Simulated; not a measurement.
Timings for CO3Sn: PBE0, MP2 and more

CO3Sn has 5 atoms, and is taken here as neutral and with spin multiplicity 3, which need not be its ground state. A run at the MP2/def2-TZVPP level (174 basis functions) needed 38 s, on 1 thread of an Arm Neoverse V1. Every run below took under a minute.

Neighbour distances: Sn–O 2.31 Å, Sn–C 2.64 Å, C–O 1.27 to 1.29 Å. Single points, run with an electronic-structure code. Settings: unrestricted; core potential. Each run used 1 thread of an Arm Neoverse V1.

Method   Basis                       Energy (hartree)  Correlation energy (hartree)  Dipole (D)  Wall time  Notes
PBE0     def2-TZVPD (213 functions)  −477.89583        –                             2.68        37 s       also forces
MP2      def2-TZVPP (174 functions)  −477.00714        −1.07051                      –           38 s       8 frozen orbitals
CCSD(T)  def2-SVP (82 functions)     −476.34680        −0.73924                      –           53 s       8 frozen orbitals

No ratio to PBE0/def2-TZVPD is drawn for MP2/def2-TZVPP or CCSD(T)/def2-SVP, since the runs differ in settings.

The MP2/def2-TZVPP run was launched with:
    dft run input.yaml --threads 1 --pin off --max-ram 2610MiB --events-out events.jsonl --progress --plain --runs-dir runs

Each time is the wall time of a single run on a host shared with other jobs, which makes it rough. The program was a development build of December 2026, and later builds may differ in speed. Unless noted, its times include a search for a lower state from other starts. Results belong to these settings; their convergence is not shown here.
